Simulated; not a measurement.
# The cost of calculations on C4H7Ga

C4H7Ga (SMILES C#C[CH2][GaH][CH3]) has 12 atoms, and is taken here as neutral and with spin multiplicity 1. A run at the CCSD(T)/def2-TZVPP level (270 basis functions) took 4.3 min, on 4 threads of an Arm Neoverse V2.

Neighbour distances: Ga–C 1.96 to 2.00 Å, C–C 1.20 to 1.44 Å, Ga–H 1.58 Å, C–H 1.06 to 1.10 Å. Single points, run with an electronic-structure code. Each one ran with 4 threads of an Arm Neoverse V2.

| Method | Basis | Energy (hartree) | Correlation energy (hartree) | HOMO–LUMO gap (eV) | Dipole (D) | Wall time | Notes |
| --- | --- | --- | --- | --- | --- | --- | --- |
| LDA | def2-TZVPP (270 functions) | −2076.95967 | – | 3.59 | – | 1.4 s |  |
| BLYP-D4 | def2-TZVPP (270 functions) | −2081.48538 | – | 3.57 | – | 2.4 s |  |
| B97M-V | def2-TZVPP (270 functions) | −2081.11112 | – | 3.97 | – | 12 s |  |
| r²SCAN-D4 | def2-TZVPP (270 functions) | −2081.36600 | – | 4.16 | 0.83 | 6.0 s | also forces |
| CAM-B3LYP-D4 | def2-TZVPP (270 functions) | −2081.50761 | – | 7.81 | – | 4.3 s |  |
| HSE06-D4 | def2-TZVPP (270 functions) | −2081.01918 | – | 4.87 | – | 3.8 s |  |
| PBE0-D4 | def2-TZVPP (270 functions) | −2081.02995 | – | 5.63 | – | 3.5 s |  |
| PBE-QIDH | def2-TZVPP (270 functions) | −2080.66198 | – | – | – | 7.0 s | 13 frozen orbitals |
| MP2 | def2-QZVPP (527 functions) | −2080.00284 | −1.17404 | – | – | 27 s | 13 frozen orbitals |
| RPA@PBE | def2-TZVPP (270 functions) | −2080.15294 | −1.43485 | – | – | 5.5 s | 13 frozen orbitals |
| CCSD(T) | def2-TZVPP (270 functions) | −2079.73849 | −0.95674 | – | – | 4.3 min | 13 frozen orbitals |

At the same numerical settings on the same kind of machine, PBE-QIDH/def2-TZVPP took about 5.0 times as long as LDA/def2-TZVPP, RPA@PBE/def2-TZVPP about 3.9 times and CCSD(T)/def2-TZVPP about 190 times. No ratio to LDA/def2-TZVPP is drawn for r²SCAN-D4/def2-TZVPP or MP2/def2-QZVPP, since the runs differ in settings.

The CCSD(T)/def2-TZVPP run was launched with `dft run in.yaml --threads 4 --pin off --events-out ev --progress --plain --max-ram 10444MiB`.

Times are wall-clock times, each measured once on a shared host, where other jobs can slow it. The times of the program are those of a development build of December 2026. Unless noted, its times include a search for a lower state from other starts. Results belong to these settings; their convergence is not shown here.
